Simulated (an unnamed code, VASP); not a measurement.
# What PBE and PBE0 cost for Li2Lu

The system is a crystal of composition Li2Lu. A run at the PBE0 level (3 atoms, 3×3×3 k mesh) finished in 6.6 min in VASP, with 1 MPI rank on an Intel Xeon Platinum 8375C (Ice Lake).

Starting cell: 3 atoms, space group Fm-3m, edges of 4.365 Å, angles of 60°, 19.60 Å³ per atom. Relaxation of cell and atoms, computed with the unnamed code. Settings: plane waves to 420 eV with PAW; a 5×5×5 k mesh; no spin polarisation; PBE. Result: relaxed volume 29.53 Å³/atom, no gap.

The cell is the same as at the start above. Single point, run with VASP 6.6.1. Settings: plane waves to 650 eV with PAW (Li_sv, Lu); a 3×3×3 k mesh; no spin polarisation. PBE0 took 6.6 min with 1 MPI rank on an Intel Xeon Platinum 8375C (Ice Lake). Result: no gap, pressure 13.9 GPa.

The time of PBE0 includes a first step with PBE, which took 7.8 s.

Each step of the PBE0 run was launched with `mpirun -np 1 vasp_std > vasp.out`.

Times are wall-clock times, each measured once on a shared host, where other jobs can slow it. The unnamed code was a development build of December 2026. The 3×3×3 mesh is coarse, and a denser one would cost more. Results belong to these settings; their convergence is not shown here.
